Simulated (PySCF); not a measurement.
# How long does PBE0 take for C2H6B3NO3?

C2H6B3NO3 (SMILES CN=CB1OBOBO1) has 15 atoms, and is taken here as neutral and with spin multiplicity 1. An NMR calculation at the PBE0/pcSseg-1 level (183 basis functions) took 24 s in PySCF, on 1 thread of an Arm Neoverse V2.

Neighbour distances include: C–N 1.27 to 1.43 Å, B–O 1.37 to 1.38 Å, B–C 1.57 Å, C–H 1.10 to 1.11 Å. NMR calculations, run with PySCF 2.14.0 (with in-house routines). Settings: pcSseg-1 (183 functions); density fitting. Each run used 1 thread of an Arm Neoverse V2.

| Method | Mean C shielding (ppm) | Mean H shielding (ppm) | HOMO–LUMO gap (eV) | Wall time | Notes |
| --- | --- | --- | --- | --- | --- |
| PBE0 | 67.8 | 26.34 | 5.73 | 24 s | continuum solvent, chloroform |
| ωB97X-D | 68.9 | 26.58 | 9.43 | 32 s |  |

No cost ratio is given, since the runs differ in settings.

Times are wall-clock times, each measured once on a shared host, where other jobs can slow it. The results hold for the settings shown, and need not be converged.
